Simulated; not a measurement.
Timings for Ge48CNH21: PBE, HSE06 and more

The system is a slab of composition Ge48CNH21. A run at the HSE06-D3(BJ) level (71 atoms, 1×1×1 k mesh) finished in 12 s, on one NVIDIA H100 GPU and 4 threads of an AMD EPYC 7R13 (Zen 3). Every run below took under a minute.

Cell: 71 atoms, edges of 11.316, 11.316 and 23.742 Å, angles of 90°. Single points, run with an electronic-structure code. Settings: a 1×1×1 k mesh; no spin polarisation. Each one ran with one NVIDIA H100 GPU and 4 threads of an AMD EPYC 7R13 (Zen 3).

Method        Basis        Gap (eV)  Largest force (eV/Å)  Wall time  Notes
LDA           PAW, 420 eV  0.51      0.667                 2.5 s      also forces
PBE           PAW, 420 eV  0.56      0.257                 2.0 s      also forces
r²SCAN        PAW, 500 eV  0.73      0.354                 4.5 s      also forces
HSE06-D3(BJ)  PAW, 420 eV  1.09      –                     12 s

No ratio to PBE is drawn for r²SCAN or HSE06-D3(BJ), since the runs differ in settings. From PBE to HSE06-D3(BJ) the gap goes from 0.56 to 1.09 eV.

Times are wall-clock times, each measured once on a host shared with other jobs, which makes it rough. Other jobs may have used the GPU too. The times of the program are those of a development build of December 2026. Gaps lie between the cell's highest filled and lowest empty level on the k mesh. Results belong to these settings; their convergence is not shown here.
